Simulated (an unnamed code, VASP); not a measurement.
# How long does HSE06 take for InAl3Sb4?

The system is a crystal of composition InAl3Sb4. A run at the HSE06 level (8 atoms, 4×4×4 k mesh) finished in 2.6 min in the unnamed code, on one NVIDIA H100 GPU and 2 threads of an AMD EPYC 7R13 (Zen 3).

Cell: 8 atoms, space group I-42m, edges of 7.672 Å, angles of 131.8°, 131.8° and 70.6°, 30.75 Å³ per atom. Single points with forces, stress and bands on a path, run with the unnamed code. Settings: no spin polarisation.
- PBE (plane waves to 420 eV with PAW; 6×6×6 mesh; also fields on a grid): 31 s on 2 threads of an AMD EPYC 7R13 (Zen 3); gap 0.97 eV, pressure 1.3 GPa, largest force 0.045 eV/Å
- r²SCAN (plane waves to 500 eV with PAW; 6×6×6 mesh): 27 s on 2 threads of an AMD EPYC 7R13 (Zen 3); gap 1.32 eV, pressure 0.0 GPa, largest force 0.002 eV/Å
- HSE06 (plane waves to 420 eV with PAW; 4×4×4 mesh): 2.6 min on one NVIDIA H100 GPU and 2 threads of an AMD EPYC 7R13 (Zen 3); gap 1.59 eV, pressure −0.2 GPa, largest force 0.014 eV/Å
- PBE0 (plane waves to 420 eV with PAW; 4×4×4 mesh): 2.7 min on one NVIDIA H100 GPU and 2 threads of an AMD EPYC 7R13 (Zen 3); gap 2.18 eV, pressure −0.3 GPa, largest force 0.023 eV/Å

No ratio to PBE is drawn for r²SCAN, HSE06 or PBE0, since the runs differ in hardware or settings. A busy host probably lengthened the run of PBE0.

Starting cell: 8 atoms, space group I-42m, edges of 7.737 Å, angles of 131.8°, 131.8° and 70.6°, 31.55 Å³ per atom. Relaxation of cell and atoms, run with VASP 6.6.1. Settings: plane waves to 550 eV with PAW (Al, In_d, Sb); a 6×6×6 k mesh; no spin polarisation. r²SCAN result: relaxed volume 30.83 Å³/atom, gap 1.30 eV.

r²SCAN includes a first relaxation with PBE.

Each step of the r²SCAN (VASP) run was launched with `mpirun -np 1 vasp_std > vasp.out`.

Each time is the wall time of a single run on a shared host, where other jobs can slow it. Other jobs may have used the GPU too. The times of the unnamed code are those of a development build of December 2026. Gaps are read on the k mesh, which can miss the band edges. The results hold for the settings shown, and need not be converged.
